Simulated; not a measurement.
Timings for AgPHOF3: BLYP, CCSD(T) and more

AgPHOF3 (SMILES [OH][Ag-][P+](F)(F)F) has 7 atoms, and is taken here as neutral and with spin multiplicity 1. A run at the CCSD(T)/def2-TZVPP level (236 basis functions) needed 5.9 min, on 4 threads of an Arm Neoverse V2. Every run below took under ten minutes.

Neighbour distances: Ag–P 2.24 Å, Ag–O 1.96 Å, P–F 1.55 Å, O–H 0.96 Å. Single points, run with an electronic-structure code. Settings: core potential. Each run used 4 threads of an Arm Neoverse V2.

Method        Basis                       Energy (hartree)  Correlation energy (hartree)  HOMO–LUMO gap (eV)  Dipole (D)  Wall time  Notes
BLYP-D4       def2-TZVPP (236 functions)  −863.97065        –                             3.30                –           1.8 s
revPBE-D4     def2-TZVPP (236 functions)  −863.89382        –                             3.29                –           1.8 s
B97M-V        def2-TZVPP (236 functions)  −863.78276        –                             3.64                –           7.0 s
r²SCAN-D4     def2-TZVPP (236 functions)  −863.89171        –                             3.68                3.80        4.1 s      also forces
CAM-B3LYP-D4  def2-TZVPP (236 functions)  −863.90959        –                             7.78                –           2.9 s
HSE06-D4      def2-TZVPP (236 functions)  −863.49473        –                             4.62                –           3.0 s
PBE0-D4       def2-TZVPP (236 functions)  −863.51747        –                             5.39                –           2.6 s
B2PLYP        def2-TZVPP (236 functions)  −863.60643        –                             –                   –           4.9 s      9 frozen orbitals
MP2           def2-QZVPP (416 functions)  −862.97706        −2.04661                      –                   –           14 s       9 frozen orbitals
RPA@PBE       def2-TZVPP (236 functions)  −863.43166        −2.63824                      –                   –           4.9 s      9 frozen orbitals
CCSD(T)       def2-TZVPP (236 functions)  −862.77150        −1.87398                      –                   –           5.9 min    9 frozen orbitals

With matching settings and hardware, B2PLYP/def2-TZVPP took about 2.7 times as long as BLYP-D4/def2-TZVPP, RPA@PBE/def2-TZVPP about 2.7 times and CCSD(T)/def2-TZVPP about 200 times. No ratio to BLYP-D4/def2-TZVPP is drawn for r²SCAN-D4/def2-TZVPP or MP2/def2-QZVPP, since the runs differ in settings.

The CCSD(T)/def2-TZVPP run was launched with:
    dft run in.yaml --threads 4 --pin off --events-out ev --progress --plain --max-ram 10444MiB

Times are wall-clock times, each measured once on a shared host, where other jobs can slow it. The program was a development build of December 2026, and later builds may differ in speed. Unless noted, its times include a search for a lower state from other starts. Results belong to these settings; their convergence is not shown here.
